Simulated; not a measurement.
# How long does PBE0 take for GeSF3?

GeSF3 (SMILES [F][Ge]([F])([F])[S-]) has 5 atoms, and is taken here with a charge of −1 and with spin multiplicity 3, which need not be its ground state. A run at the PBE0/def2-TZVPD level (220 basis functions) took 2.5 min, on 2 threads of an Intel Xeon Platinum 8259CL (Cascade Lake).

Neighbour distances: Ge–S 2.07 Å, Ge–F 1.77 Å. Single point, run with an electronic-structure code. Settings: def2-TZVPD (220 functions); unrestricted. PBE0 took 2.5 min on 2 threads of an Intel Xeon Platinum 8259CL (Cascade Lake). Result: energy −2774.29057 hartree.

Another geometry was used too. Neighbour distances: Ge–S 2.09 Å, Ge–F 1.81 Å. Single point, run with an electronic-structure code. Settings: def2-SVPD (134 functions); unrestricted; no search from other starts. r²SCAN-D4 took 14 s on 2 threads of an Intel Xeon Platinum 8259CL (Cascade Lake). Result: energy −2774.07586 hartree.

The highest filled level lies above zero in at least one run, where the extra charge is then held only by the finite basis.

The PBE0/def2-TZVPD run was launched with `dft run input.yaml --threads 2 --pin off --max-ram 4350MiB --events-out events.jsonl --progress --plain --runs-dir runs`.

Times are wall-clock times, each measured once on a host shared with other jobs, which makes it rough. The times of the program are those of a development build of December 2026. Unless noted, its times include a search for a lower state from other starts. The results hold for the settings shown, and need not be converged.
